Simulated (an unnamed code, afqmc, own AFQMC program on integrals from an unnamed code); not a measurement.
The cost of calculations on C2H7NSn

C2H7NSn has 11 atoms, and is taken here as neutral and with spin multiplicity 1. A run at the CCSD(T)/def2-QZVPP level (463 basis functions) needed 57 s in the unnamed code, on one NVIDIA H100 GPU and 1 thread of an AMD EPYC 7R13 (Zen 3).

Neighbour distances: Sn–N 2.05 Å, C–N 1.44 Å, Sn–H 1.79 Å, C–H 1.10 to 1.11 Å. Single points, computed with the unnamed code. Settings: core potential. Hardware for each run: one NVIDIA H100 GPU and 1 thread of an AMD EPYC 7R13 (Zen 3).

Method   Basis                       Energy (hartree)  Correlation energy (hartree)  Wall time  Notes
PBE      def2-TZVP (185 functions)   −349.32911        –                             5.5 s      unrestricted
r²SCAN   def2-TZVP (185 functions)   −349.50748        –                             7.5 s      unrestricted
HF       def2-SVP (103 functions)    −347.47969        –                             2.6 s      unrestricted
B3LYP    def2-TZVP (185 functions)   −349.59477        –                             6.0 s      unrestricted
PBE0     def2-TZVP (185 functions)   −349.35033        –                             9.0 s      unrestricted
ωB97M-V  def2-TZVP (185 functions)   −349.38583        –                             14 s       unrestricted
B2PLYP   def2-TZVP (185 functions)   −349.10437        –                             14 s       12 frozen orbitals; unrestricted
CCSD(T)  def2-TZVPP (241 functions)  −348.37136        −0.73421                      7.5 s      12 frozen orbitals
CCSD(T)  def2-QZVPP (463 functions)  −348.41733        −0.77181                      57 s       12 frozen orbitals

No ratio to PBE/def2-TZVP is drawn for the higher levels, because of different settings or searches for a lower state.

The geometry is the same as above. Single point, run with afqmc (an in-house AFQMC program). Settings: def2-SVP (103 functions); 24 correlated electrons; integrals made beforehand; AFQMC/CISD (phaseless, with the CISD trial state; statistical error 0.51 millihartree). Result: energy −348.09103 hartree.

The CCSD(T)/def2-QZVPP run was launched with:
    dft run in.yaml --threads 1 --pin off --events-out ev --progress --plain --max-ram 16896MiB --backend cuda --devices 0, --max-vram 18GiB

Times are wall-clock times, each measured once on a shared host, where other jobs can slow it. Other jobs may have used the GPU too. The times of the unnamed code are those of a development build of December 2026. Unless noted, its times include a search for a lower state from other starts. The results hold for the settings shown, and need not be converged.
